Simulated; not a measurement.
The cost of calculations on Ca7Si2

Ca7Si2 has 9 atoms, and is taken here with a charge of +1 and with spin multiplicity 2. A run at the B2PLYP/def2-mTZVPP level (250 basis functions) finished in 2.0 min, on 4 threads of an Intel Xeon 6975P-C (Granite Rapids). Every run below took under five minutes.

Neighbour distances: Ca–Ca 3.53 to 3.88 Å, Ca–Si 2.84 to 3.18 Å, Si–Si 2.39 Å. Single points, run with an electronic-structure code. Settings: unrestricted; no search from other starts. Each run used 4 threads of an Intel Xeon 6975P-C (Granite Rapids).

Method   Basis                        Energy (hartree)  Wall time  Notes
PBE-D4   def2-TZVP (326 functions)    −5320.20077       39 s       started from an earlier run
PBE0-D4  def2-TZVP (326 functions)    −5320.54699       75 s
B2PLYP   def2-mTZVPP (250 functions)  −5320.55860       2.0 min    45 frozen orbitals; also forces

No ratio to PBE-D4/def2-TZVP is drawn for PBE0-D4/def2-TZVP or B2PLYP/def2-mTZVPP, since the runs differ in settings. ⟨S²⟩ of the unrestricted determinant reaches 1.48, against 0.75 for a pure spin state.

The B2PLYP/def2-mTZVPP run was launched with:
    dft run in.yaml --threads 4 --pin off --events-out ev --progress --plain --max-ram 8704MiB

Times are wall-clock times, each measured once on a shared host, where other jobs can slow it. The program was a development build of December 2026, and later builds may differ in speed. Results belong to these settings; their convergence is not shown here.
